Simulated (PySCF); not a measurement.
# C4H4Se2: results and run times by method

C4H4Se2 (SMILES C1=C[Se]C=C[Se]1) has 10 atoms, and is taken here as neutral and with spin multiplicity 1. An NMR calculation at the PBE0/pcSseg-1 level (170 basis functions) took 21 s in PySCF, on 1 thread of an Arm Neoverse V1. Every run below took under a minute.

Neighbour distances: C–Se 1.90 Å, C–C 1.32 Å, C–H 1.08 Å. NMR calculations, computed with PySCF 2.14.0 (with in-house routines). Settings: density fitting. Hardware for each run: 1 thread of an Arm Neoverse V1.
- B3LYP (3-21G, 88 functions): 7.3 s; mean C shielding 93.7 ppm, mean H shielding 27.03 ppm, HOMO–LUMO gap 4.85 eV
- PBE0 (pcSseg-1, 170 functions; also field gradients): 21 s; mean C shielding 53.8 ppm, mean H shielding 25.10 ppm, HOMO–LUMO gap 5.04 eV

No cost ratio is given, since the runs differ in settings.

Times are wall-clock times, each measured once on a shared host, where other jobs can slow it. Results belong to these settings; their convergence is not shown here.
